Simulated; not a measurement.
# The cost of calculations on C2HFKNa

C2HFKNa has 6 atoms, and is taken here as neutral and with spin multiplicity 1. A run at the CCSD(T)/def2-TZVP level (164 basis functions) finished in 76 s, on 2 threads of an Arm Neoverse V1.

Neighbour distances include: K–Na 3.27 Å, K–F 2.34 Å, K–C 2.84 to 3.23 Å, Na–F 2.02 Å. Single points, computed with an electronic-structure code. Each run used 2 threads of an Arm Neoverse V1.

| Method | Basis | Energy (hartree) | Correlation energy (hartree) | HOMO–LUMO gap (eV) | Dipole (D) | Wall time | Notes |
| --- | --- | --- | --- | --- | --- | --- | --- |
| PBE0 | def2-TZVPD (194 functions) | −938.52137 | – | 5.75 | 2.88 | 8.4 s | also forces |
| CCSD(T) | def2-TZVP (164 functions) | −937.83837 | −0.96050 | – | – | 76 s | 9 frozen orbitals |

No cost ratio is given, since the runs differ in settings.

Another geometry was used too. Neighbour distances include: K–Na 3.18 Å, K–F 2.14 Å, K–C 2.68 to 2.90 Å, Na–F 1.90 Å. Single point, computed with an electronic-structure code. Settings: def2-SVP (86 functions); no search from other starts. r²SCAN-D4 took 2.3 s on 2 threads of an Arm Neoverse V1. Result: energy −938.46986 hartree.

The CCSD(T)/def2-TZVP run was launched with `dft run input.yaml --threads 2 --pin off --max-ram 4350MiB --events-out events.jsonl --progress --plain --runs-dir runs`.

Each time is the wall time of a single run on a host shared with other jobs, which makes it rough. The program was a development build of December 2026, and later builds may differ in speed. Unless noted, its times include a search for a lower state from other starts. Results belong to these settings; their convergence is not shown here.
